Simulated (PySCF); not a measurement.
# C5H8OS at 2 levels of theory: results, times and hardware

C5H8OS (SMILES CC1CSCC1=O) has 15 atoms, and is taken here as neutral and with spin multiplicity 1. An NMR calculation at the PBE0/pcSseg-1 level (166 basis functions) needed 27 s in PySCF, on 1 thread of an Arm Neoverse V1.

Neighbour distances: C–S 1.81 to 1.82 Å, C–O 1.20 Å, C–C 1.51 to 1.52 Å, C–H 1.09 to 1.10 Å. NMR calculations with field gradients, computed with PySCF 2.14.0 (with in-house routines). Settings: pcSseg-1 (166 functions); density fitting.

| Method | Mean C shielding (ppm) | Mean H shielding (ppm) | HOMO–LUMO gap (eV) | Wall time | Hardware | Notes |
| --- | --- | --- | --- | --- | --- | --- |
| BHandHLYP | 113.6 | 29.69 | 8.17 | 22 s | 1 thread, Arm Neoverse V2 |  |
| PBE0 | 113.6 | 29.47 | 5.77 | 27 s | 1 thread, Arm Neoverse V1 | also fields on a grid |

No ratio is drawn from the two times, since the runs differ in hardware and settings.

Each time is the wall time of a single run on a shared host, where other jobs can slow it. The results hold for the settings shown, and need not be converged.
